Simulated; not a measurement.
# How long does HSE06 take for InGa3P4?

The system is a periodic cell of composition InGa3P4. A run at the HSE06+SOC level (128 atoms, 1×1×1 k mesh) finished in 23 min, on one NVIDIA GB200 GPU and 8 threads of an Arm Neoverse V2.

Cell: 128 atoms, space group P1, edges of 15.694 Å, angles of 60°, 21.35 Å³ per atom. Single point with forces, populations and analysis of states, computed with an electronic-structure code. Settings: plane waves to 420 eV with PAW; a 1×1×1 k mesh; noncollinear spin. HSE06+SOC took 23 min on one NVIDIA GB200 GPU and 8 threads of an Arm Neoverse V2. Result: gap 2.18 eV, largest force 0.150 eV/Å.

Starting cell: 128 atoms, space group P1, edges of 15.693 Å, angles of 60°, 21.35 Å³ per atom. Relaxation of the atoms and part of the cell, run with an electronic-structure code. Further output: populations. Settings: plane waves to 420 eV with PAW; a 1×1×1 shifted k mesh; no spin polarisation. PBEsol took 7.9 s on one NVIDIA GB200 GPU and 8 threads of an Arm Neoverse V2. Result: relaxed volume 21.35 Å³/atom, gap 1.57 eV.

The HSE06+SOC run was launched with `dft run in.yaml --threads 8 --pin off --max-ram 118750MiB --runs-dir r --events-out ev --progress --plain --backend cuda --devices 0, --max-vram 170GiB`.

Each time is the wall time of a single run on a host shared with other jobs, which makes it rough. Other jobs may have used the GPU too. The times of the program are those of a development build of December 2026. With spin, its times can include a search for a lower state. Gaps are read on the k mesh, which can miss the band edges. The results hold for the settings shown, and need not be converged.
